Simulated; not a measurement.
Timings for C2H3CaP: r²SCAN, CCSD(T) and more

C2H3CaP has 7 atoms, and is taken here as neutral and with spin multiplicity 1. A run at the CCSD(T)/def2-TZVP level (153 basis functions) finished in 35 s, on 2 threads of an Arm Neoverse V1. Every run below took under a minute.

Neighbour distances include: Ca–P 2.59 Å, Ca–C 2.30 to 2.70 Å, C–P 1.83 Å, C–C 1.33 Å. Single points, run with an electronic-structure code. Hardware for each run: 2 threads of an Arm Neoverse V1.

Method     Basis                    Energy (hartree)  Wall time  Notes
r²SCAN-D4  def2-SVP (85 functions)  −1096.54261       2.2 s      no search from other starts
HF         STO-3G (35 functions)    −1083.30125       0.18 s

No ratio is drawn from the two times, since the runs differ in settings.

Another geometry was used too. Neighbour distances include: Ca–P 2.65 Å, Ca–C 2.24 to 2.59 Å, C–P 1.88 Å, C–C 1.36 Å. Single point, run with an electronic-structure code. Settings: def2-TZVP (153 functions). CCSD(T) (12 frozen orbitals) took 35 s on 2 threads of an Arm Neoverse V1. Result: energy −1095.69802 hartree, correlation energy −0.75127 hartree.

The CCSD(T)/def2-TZVP run was launched with:
    dft run input.yaml --threads 2 --pin off --max-ram 4350MiB --events-out events.jsonl --progress --plain --runs-dir runs

Each time is the wall time of a single run on a host shared with other jobs, which makes it rough. The times of the program are those of a development build of December 2026. Unless noted, its times include a search for a lower state from other starts. The results hold for the settings shown, and need not be converged.
